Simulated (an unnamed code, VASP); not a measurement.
Al2SbP: results and run times by method

The system is a crystal of composition Al2SbP. A run at the HSE06 level (8 atoms, 4×2×2 k mesh) took 57 s in the unnamed code, on 4 threads of an Arm Neoverse V2.

Cell: 8 atoms, space group Pmc2_1, edges of 4.102, 7.116 and 6.754 Å, angles of 90°, 24.64 Å³ per atom. Single points with forces, stress and bands on a path, run with the unnamed code. Settings: no spin polarisation. Each one ran with 4 threads of an Arm Neoverse V2.

Method  Basis        k mesh  Gap (eV)  Pressure (GPa)  Largest force (eV/Å)  Wall time  Notes
PBE     PAW, 420 eV  6×4×4   0.86      1.2             0.059                 16 s
r²SCAN  PAW, 500 eV  6×4×4   1.19      0.0             0.004                 12 s
HSE06   PAW, 420 eV  4×2×2   1.48      −0.2            0.042                 57 s       also fields on a grid
PBE0    PAW, 420 eV  4×2×2   2.15      −0.3            0.042                 62 s

No ratio to PBE is drawn for r²SCAN, HSE06 or PBE0, since the runs differ in settings.

Starting cell: 8 atoms, space group Pmc2_1, edges of 4.130, 7.161 and 6.788 Å, angles of 90°, 25.09 Å³ per atom. Relaxation of cell and atoms, computed with VASP 6.6.1. Settings: plane waves to 550 eV with PAW (Al, P, Sb); a 6×4×4 k mesh; no spin polarisation; r²SCAN with 1 MPI rank on an Intel Xeon (Emerald Rapids). Result: relaxed volume 24.63 Å³/atom, gap 1.17 eV.

r²SCAN includes a first relaxation with PBE.

The HSE06 run was launched with:
    dft run input.yaml --threads 4 --pin off --max-ram 6451MiB --backend cpu --events-out ev --progress --plain --runs-dir out

Times are wall-clock times, each measured once on a shared host, where other jobs can slow it. The times of the unnamed code are those of a development build of December 2026. Gaps are read on the k mesh, which can miss the band edges. Results belong to these settings; their convergence is not shown here.
